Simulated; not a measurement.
How long does r²SCAN take for C2H4InK?

C2H4InK has 8 atoms, and is taken here as neutral and with spin multiplicity 1. A run at the r²SCAN-D4/def2-SVP level (98 basis functions) took 4.8 s, on 2 threads of an Intel Xeon at 2.5 GHz (Skylake/Cascade Lake). Every run below took under ten seconds.

Neighbour distances include: K–In 2.49 Å, In–C 1.57 to 1.62 Å, K–C 2.11 to 2.95 Å, In–H 1.38 to 1.39 Å. Single points, computed with an electronic-structure code. Each run used 2 threads of an Intel Xeon at 2.5 GHz (Skylake/Cascade Lake).

Method     Basis                    Energy (hartree)  Wall time  Notes
r²SCAN-D4  def2-SVP (98 functions)  −867.25929        4.8 s      no search from other starts; core potential
HF         STO-3G (54 functions)    −6351.71493       8.7 s

No ratio is drawn from the two times, since the runs differ in settings.

The r²SCAN-D4/def2-SVP run was launched with:
    dft run input.yaml --threads 2 --pin off --max-ram 4350MiB --events-out events.jsonl --progress --plain --runs-dir runs

Times are wall-clock times, each measured once on a shared host, where other jobs can slow it. The times of the program are those of a development build of December 2026. Unless noted, its times include a search for a lower state from other starts. The results hold for the settings shown, and need not be converged.
